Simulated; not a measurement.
# Timings for Li3: PBE, CCSD(T) and more

Li3 has 3 atoms, and is taken here with a charge of −1 and with spin multiplicity 1. A run at the CCSD(T)/def2-TZVPPD level (66 basis functions) took 0.45 s, on 4 threads of an Arm Neoverse V2, building on an earlier run. Every run below took under ten seconds.

Neighbour distances: Li–Li 3.09 Å. Single points, computed with an electronic-structure code. Settings: no search from other starts. Each one ran with 4 threads of an Arm Neoverse V2.

| Method | Basis | Energy (hartree) | Correlation energy (hartree) | HOMO–LUMO gap (eV) | Wall time | Notes |
| --- | --- | --- | --- | --- | --- | --- |
| BLYP | def2-TZVPD (51 functions) | −22.52597 | – | 0.86 | 0.25 s | started from an earlier run |
| PBE | def2-TZVPD (51 functions) | −22.47081 | – | 0.87 | 0.25 s | started from an earlier run |
| r²SCAN | def2-TZVPD (51 functions) | −22.51707 | – | 0.98 | 0.60 s | started from an earlier run; also forces |
| HF | 6-31G (27 functions) | −22.30867 | – | 4.45 | 0.05 s |  |
| LC-ωPBE | def2-TZVPD (51 functions) | −22.49356 | – | 4.16 | 0.30 s | started from an earlier run |
| ωB97M-V | def2-TZVPD (51 functions) | −22.49846 | – | 3.59 | 0.85 s | started from an earlier run |
| ωB97X-V | def2-TZVPD (51 functions) | −22.51705 | – | 4.10 | 0.80 s | started from an earlier run |
| MP2 | def2-TZVPD (51 functions) | −22.45221 | −0.12924 | – | 0.10 s | no frozen orbitals; started from an earlier run |
| RPA@PBE | def2-TZVPD (51 functions) | −22.62195 | −0.30833 | – | 0.35 s | no frozen orbitals; started from an earlier run |
| CCSD(T) | def2-TZVPPD (66 functions) | −22.49694 | −0.17343 | – | 0.45 s | no frozen orbitals; started from an earlier run |

No ratio to PBE/def2-TZVPD is drawn for the higher levels, because of different settings or a start from an earlier run. The highest filled level lies above zero in at least one run, where the extra charge is then held only by the finite basis.

The CCSD(T)/def2-TZVPPD run was launched with `dft run in.yaml --threads 4 --pin off --events-out ev --progress --plain --max-ram 3916MiB`.

Each time is the wall time of a single run on a host shared with other jobs, which makes it rough. The program was a development build of December 2026, and later builds may differ in speed. The results hold for the settings shown, and need not be converged.
